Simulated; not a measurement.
# CH8BNOSi2: results and run times by method

CH8BNOSi2 (SMILES B[SiH2]N([SiH3])C=O) has 14 atoms, and is taken here as neutral and with spin multiplicity 1. A run at the CCSD(T)/def2-SVP level (132 basis functions) took 23 s, on 2 threads of an Intel Xeon at 2.7 GHz. Every run below took under a minute.

Neighbour distances include: Si–N 1.79 to 1.81 Å, B–Si 2.01 Å, C–O 1.20 Å, C–N 1.36 Å. Single points, computed with an electronic-structure code. Each one ran with 2 threads of an Intel Xeon at 2.7 GHz.

| Method | Basis | Energy (hartree) | Correlation energy (hartree) | Wall time | Notes |
| --- | --- | --- | --- | --- | --- |
| MP2 | def2-TZVPP (320 functions) | −775.43948 | −0.95087 | 14 s | 14 frozen orbitals |
| CCSD(T) | def2-SVP (132 functions) | −774.91191 | −0.85889 | 23 s | 14 frozen orbitals |

No ratio is drawn from the two times, since the runs differ in settings.

Another geometry was used too. Neighbour distances include: Si–N 1.77 to 1.80 Å, B–Si 1.97 Å, C–O 1.20 Å, C–N 1.31 Å. Single point, computed with an electronic-structure code. Settings: def2-SVP (132 functions); no search from other starts. r²SCAN-D4 took 2.4 s on 2 threads of an Intel Xeon at 2.7 GHz. Result: energy −776.22597 hartree, HOMO–LUMO gap 4.79 eV.

The CCSD(T)/def2-SVP run was launched with `dft run input.yaml --threads 2 --pin off --max-ram 5220MiB --events-out events.jsonl --progress --plain --runs-dir runs`.

Each time is the wall time of a single run on a shared host, where other jobs can slow it. The program was a development build of December 2026, and later builds may differ in speed. Unless noted, its times include a search for a lower state from other starts. Results belong to these settings; their convergence is not shown here.
